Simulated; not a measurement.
# How long does HSE06 take for Li32GeF31?

The system is a supercell of composition Li32GeF31 with a charge of +1 per cell. A run at the HSE06 level (64 atoms, 1×1×1 shifted k mesh) needed 96 s, on 7 threads of an Arm Neoverse V2. Every run below took under five minutes.

Cell: 64 atoms, edges of 8.015 Å, angles of 90°, 8.05 Å³ per atom. Single point with forces, populations and analysis of states, run with an electronic-structure code. Settings: plane waves to 420 eV with PAW; a 1×1×1 shifted k mesh; no spin polarisation; symmetry off. HSE06 took 96 s on 7 threads of an Arm Neoverse V2. Result: gap 2.33 eV, largest force 0.098 eV/Å.

Starting cell: 64 atoms, edges of 8.015 Å, angles of 90°, 8.05 Å³ per atom. Its atoms' positions may differ from those above. Relaxation of the atoms, run with an electronic-structure code. Further output: populations. Settings: plane waves to 420 eV with PAW; a 1×1×1 shifted k mesh; no spin polarisation; symmetry off. PBEsol took 35 s on 7 threads of an Arm Neoverse V2. Result: gap 1.01 eV.

The HSE06 run was launched with `dft run in.yaml --threads 7 --pin off --max-ram 13300MiB --runs-dir r --events-out ev --progress --plain`.

Times are wall-clock times, each measured once on a shared host, where other jobs can slow it. The times of the program are those of a development build of December 2026. Gaps lie between the cell's highest filled and lowest empty level on the k mesh. The 1×1×1 mesh is coarse, and a denser one would cost more. The results hold for the settings shown, and need not be converged.
